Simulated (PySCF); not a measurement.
# Timings for C2H4N3: BP86, PBE0 and more

C2H4N3 (SMILES C1=N[NH+]=NC1) has 9 atoms, and is taken here with a charge of +1 and with spin multiplicity 1. A run at the PBE0-D3(BJ)/def2-TZVP level (179 basis functions) finished in 9.8 s in PySCF, on 1 thread of an Arm Neoverse N1. Every run below took under a minute.

Neighbour distances include: N–N 1.24 to 1.37 Å, C–N 1.29 to 1.43 Å, C–C 1.48 Å, N–H 1.03 Å. Single points, computed with PySCF 2.14.0 (with in-house routines). Settings: def2-TZVP (179 functions); density fitting. Hardware for each run: 1 thread of an Arm Neoverse N1.
- BP86-D3(BJ): 21 s; energy −242.62831 hartree, HOMO–LUMO gap 3.51 eV
- B97-2: 10 s; energy −242.52486 hartree, HOMO–LUMO gap 5.86 eV
- PBE0-D3(BJ): 9.8 s; energy −242.33845 hartree, HOMO–LUMO gap 6.24 eV

On like hardware and at like settings, PBE0-D3(BJ) took about 0.47 times as long as BP86-D3(BJ). A ratio under one can come from fewer iterations or a quieter host.

Times are wall-clock times, each measured once on a shared host, where other jobs can slow it. The results hold for the settings shown, and need not be converged.
